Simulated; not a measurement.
# C5H11N: results and run times by method

C5H11N has 17 atoms, and is taken here with a charge of +1 and with spin multiplicity 2. A run at the CCSD(T)/def2-TZVPP level (340 basis functions) took 77 s, on one NVIDIA H100 GPU and 2 threads of an AMD EPYC 7R13 (Zen 3). Every run below took under five minutes.

Neighbour distances: C–N 1.45 Å, C–C 1.52 to 1.55 Å, N–H 1.01 Å, C–H 1.09 to 1.10 Å. Single points, run with an electronic-structure code. Settings: unrestricted. Each run used one NVIDIA H100 GPU and 2 threads of an AMD EPYC 7R13 (Zen 3).

| Method | Basis | Energy (hartree) | Correlation energy (hartree) | Wall time | Notes |
| --- | --- | --- | --- | --- | --- |
| PBE-D4 | def2-TZVPP (340 functions) | −251.34715 | – | 12 s |  |
| r²SCAN-D4 | def2-TZVPP (340 functions) | −251.52638 | – | 13 s |  |
| B3LYP-D4 | def2-TZVPP (340 functions) | −251.69788 | – | 10 s |  |
| PBE0-D4 | def2-TZVPP (340 functions) | −251.38013 | – | 9.0 s |  |
| ωB97M-V | def2-TZVPP (340 functions) | −251.53671 | – | 14 s |  |
| B2PLYP | def2-TZVPP (340 functions) | −251.43433 | – | 10 s | 6 frozen orbitals |
| MP2 | def2-QZVPP (672 functions) | −251.09252 | −1.08907 | 8.5 s | 6 frozen orbitals |
| CCSD(T) | def2-TZVPP (340 functions) | −251.12502 | −1.13289 | 77 s | 6 frozen orbitals |

No ratio to PBE-D4/def2-TZVPP is drawn for the higher levels, because of different settings or searches for a lower state.

The CCSD(T)/def2-TZVPP run was launched with `dft run in.yaml --threads 2 --pin off --events-out ev --progress --plain --max-ram 32768MiB --backend cuda --devices 0, --max-vram 18GiB`.

Each time is the wall time of a single run on a host shared with other jobs, which makes it rough. Other jobs may have used the GPU too. The program was a development build of December 2026, and later builds may differ in speed. Unless noted, its times include a search for a lower state from other starts. The results hold for the settings shown, and need not be converged.
